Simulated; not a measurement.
Timings for C5H12Ga: PBE, CCSD(T) and more

C5H12Ga has 18 atoms, and is taken here as neutral and with spin multiplicity 2. A run at the CCSD(T)/def2-TZVPP level (371 basis functions) needed 35 s, on one NVIDIA H100 GPU and 4 threads of an AMD EPYC 7R13 (Zen 3).

Neighbour distances: Ga–C 1.96 to 1.98 Å, C–C 1.33 Å, C–H 1.08 to 1.09 Å. No bond of normal length joins C2H4 and C3H8Ga, which come within 2.77 Å. Single points, computed with an electronic-structure code. Settings: unrestricted.

Method     Basis                       Energy (hartree)  Correlation energy (hartree)  Wall time  Hardware                                            Notes
LDA        def2-TZVPP (371 functions)  −2117.65181       –                             1.9 s      1 × NVIDIA H100 + 4 threads, AMD EPYC 7R13 (Zen 3)
PBE-D4     def2-TZVPP (371 functions)  −2122.02741       –                             2.1 s      1 × NVIDIA H100 + 4 threads, AMD EPYC 7R13 (Zen 3)
B97M-V     def2-TZVPP (371 functions)  −2122.23412       –                             3.1 s      1 × NVIDIA H100 + 4 threads, AMD EPYC 7R13 (Zen 3)
r²SCAN-D4  def2-TZVPP (371 functions)  −2122.46819       –                             2.8 s      1 × NVIDIA H100 + 4 threads, AMD EPYC 7R13 (Zen 3)
HF         STO-3G (55 functions)       −2094.87728       –                             7.5 s      4 threads, AMD EPYC 7R13 (Zen 3)
B3LYP-D4   def2-TZVPP (371 functions)  −2122.68816       –                             2.4 s      1 × NVIDIA H100 + 4 threads, AMD EPYC 7R13 (Zen 3)
PBE0-D4    def2-TZVPP (371 functions)  −2122.10421       –                             2.5 s      1 × NVIDIA H100 + 4 threads, AMD EPYC 7R13 (Zen 3)
ωB97M-V    def2-TZVPP (371 functions)  −2122.36954       –                             3.8 s      1 × NVIDIA H100 + 4 threads, AMD EPYC 7R13 (Zen 3)
PBE-QIDH   def2-TZVPP (371 functions)  −2121.72923       –                             4.2 s      1 × NVIDIA H100 + 4 threads, AMD EPYC 7R13 (Zen 3)  14 frozen orbitals
MP2        def2-QZVPP (734 functions)  −2121.01304       −1.38315                      8.0 s      1 × NVIDIA H100 + 4 threads, AMD EPYC 7R13 (Zen 3)  14 frozen orbitals
RPA@PBE    def2-TZVPP (371 functions)  −2121.33072       −1.82619                      4.2 s      1 × NVIDIA H100 + 4 threads, AMD EPYC 7R13 (Zen 3)  14 frozen orbitals
CCSD(T)    def2-TZVPP (371 functions)  −2120.77307       −1.19229                      35 s       1 × NVIDIA H100 + 4 threads, AMD EPYC 7R13 (Zen 3)  14 frozen orbitals

No ratio to PBE-D4/def2-TZVPP is drawn for the higher levels, because of different settings or searches for a lower state. ⟨S²⟩ of the unrestricted determinant reaches 1.83, against 0.75 for a pure spin state.

The CCSD(T)/def2-TZVPP run was launched with:
    dft run in.yaml --threads 4 --pin off --events-out ev --progress --plain --max-ram 63488MiB --backend cuda --devices 0, --max-vram 37GiB

Times are wall-clock times, each measured once on a host shared with other jobs, which makes it rough. Other jobs may have used the GPU too. The times of the program are those of a development build of December 2026. Unless noted, its times include a search for a lower state from other starts. Results belong to these settings; their convergence is not shown here.
